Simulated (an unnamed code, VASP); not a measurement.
Timings for MoSeS: PBEsol, HSE06 and more

The system is a sheet of composition MoSeS. A run at the HSE06 level (3 atoms, 6×6×1 k mesh) finished in 13 s in the unnamed code, on 4 threads of an Arm Neoverse V2.

Cell: 3 atoms, edges of 3.185, 3.185 and 19.230 Å, angles of 90°, 90° and 120°. Single points, run with the unnamed code. Settings: no spin polarisation. Each one ran with 4 threads of an Arm Neoverse V2.

Method  Basis                         k mesh   Gap (eV)  Largest force (eV/Å)  Wall time  Notes
PBEsol  PAW (an earlier set), 420 eV  12×12×1  1.73      0.048                 2.5 s      also forces and fields on a grid
r²SCAN  PAW (an earlier set), 500 eV  12×12×1  1.87      0.231                 5.1 s      also forces
HSE06   PAW (an earlier set), 420 eV  6×6×1    2.25      –                     13 s       also fields on a grid
PBE0    PAW (an earlier set), 420 eV  6×6×1    2.92      –                     13 s       also fields on a grid

No ratio to PBEsol is drawn for r²SCAN, HSE06 or PBE0, since the runs differ in settings.

The cell is the same as above. Single points with forces and stress, run with VASP 6.6.1. Settings: no spin polarisation.

Method  Basis                       k mesh   Gap (eV)  Largest force (eV/Å)  Notes
PBEsol  PAW (Mo_sv, S, Se), 400 eV  12×12×1  1.73      0.095
r²SCAN  PAW (Mo_sv, S, Se), 440 eV  12×12×1  1.87      0.234                 also fields on a grid
HSE06   PAW (Mo_sv, S, Se), 400 eV  6×6×1    2.25      0.147                 also fields on a grid

r²SCAN and HSE06 include a first step with PBE.

Another structure of this composition, at the start: 3 atoms, edges of 3.240, 3.240 and 17.200 Å, angles of 90°, 90° and 120°. Relaxations of the atoms and part of the cell, computed with the unnamed code. Further output: fields on a grid. Settings: a 12×12×1 k mesh; no spin polarisation. Hardware for each run: 2 threads of an Arm Neoverse V2.

Method  Basis                         Gap (eV)  Wall time
PBEsol  PAW (an earlier set), 420 eV  1.70      48 s
r²SCAN  PAW (an earlier set), 500 eV  1.58      1.9 min

No ratio is drawn from the two times, since the runs differ in settings.

The HSE06 (unnamed code) run was launched with:
    dft run input.yaml --threads 4 --pin off --max-ram 10240MiB --backend cpu --events-out ev --progress --plain --runs-dir out

Each time is the wall time of a single run on a host shared with other jobs, which makes it rough. The times of the unnamed code are those of a development build of December 2026. Gaps are read on the k mesh, which can miss the band edges. The results hold for the settings shown, and need not be converged.
